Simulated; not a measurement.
# Si5P6O25 at 2 levels of theory: results, times and hardware

The system is a periodic cell of composition Si5P6O25. A run at the r²SCAN level (36 atoms, 3×3×3 k mesh) needed 2.0 min, on 1 thread of an Arm Neoverse V1. Every run below took under five minutes.

Cell: 36 atoms, space group R-3, edges of 9.236 Å, angles of 50.4°, 11.97 Å³ per atom. Single points with forces, stress, populations and field gradients, run with an electronic-structure code. Settings: a 3×3×3 k mesh; no spin polarisation. Hardware for each run: 1 thread of an Arm Neoverse V1.
- PBE (plane waves to 420 eV with PAW): 59 s; gap 5.98 eV, pressure 7.4 GPa, largest force 0.685 eV/Å
- r²SCAN (plane waves to 500 eV with PAW; also fields on a grid): 2.0 min; gap 6.73 eV, pressure 1.3 GPa, largest force 0.251 eV/Å

No cost ratio is given, since the runs differ in settings.

The r²SCAN run was launched with `dft run input.yaml --threads 1 --pin off --max-ram 2560MiB --backend cpu --events-out ev --progress --plain --runs-dir out`.

Times are wall-clock times, each measured once on a host shared with other jobs, which makes it rough. The times of the program are those of a development build of December 2026. Gaps are read on the k mesh, which can miss the band edges. The results hold for the settings shown, and need not be converged.
